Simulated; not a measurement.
# Timings for CH5BSi: HF and r²SCAN

CH5BSi has 8 atoms, and is taken here with a charge of +1 and with spin multiplicity 2. A run at the r²SCAN-D4/def2-SVP level (71 basis functions) needed 2.5 s, on 1 thread of an Intel Xeon 6975P-C (Granite Rapids).

Neighbour distances: B–Si 1.94 Å, B–C 1.62 Å, C–H 1.09 Å, B–H 1.19 Å. Single points, computed with an electronic-structure code. Settings: unrestricted. Each run used 1 thread of an Intel Xeon 6975P-C (Granite Rapids).

| Method | Basis | Energy (hartree) | Wall time | Notes |
| --- | --- | --- | --- | --- |
| r²SCAN-D4 | def2-SVP (71 functions) | −354.82318 | 2.5 s | no search from other starts |
| HF | STO-3G (24 functions) | −349.98100 | 0.14 s |  |

No ratio is drawn from the two times, since the runs differ in settings.

The r²SCAN-D4/def2-SVP run was launched with `dft run input.yaml --threads 1 --pin off --max-ram 2610MiB --events-out events.jsonl --progress --plain --runs-dir runs`.

Times are wall-clock times, each measured once on a host shared with other jobs, which makes it rough. The times of the program are those of a development build of December 2026. Unless noted, its times include a search for a lower state from other starts. Results belong to these settings; their convergence is not shown here.
